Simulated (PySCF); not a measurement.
# C4H11BN at 2 levels of theory: results, times and hardware

C4H11BN (SMILES [BH3-]N1CCCC1) has 17 atoms, and is taken here with a charge of −1 and with spin multiplicity 1. A TDDFT calculation at the PBE0/def2-SVPD level (208 basis functions) needed 20 s in PySCF, on 1 thread of an Arm Neoverse V2. Every run below took under a minute.

Neighbour distances include: C–N 1.43 Å, B–N 1.56 Å, C–C 1.54 Å, C–H 1.09 to 1.12 Å. TDDFT calculations with polarisability, computed with PySCF 2.14.0 (with in-house routines). Settings: def2-SVPD (208 functions); density fitting.
- LDA (1 singlet and 5 triplets): 18 s on 1 thread of an AMD EPYC 9R14 (Zen 4); lowest singlet excitation 3.17 eV, HOMO–LUMO gap 3.09 eV
- PBE0 (6 singlets and 2 triplets): 20 s on 1 thread of an Arm Neoverse V2; lowest singlet excitation 3.97 eV, HOMO–LUMO gap 4.87 eV

No ratio is drawn from the two times, since the runs differ in hardware and settings.

Each time is the wall time of a single run on a shared host, where other jobs can slow it. Results belong to these settings; their convergence is not shown here.
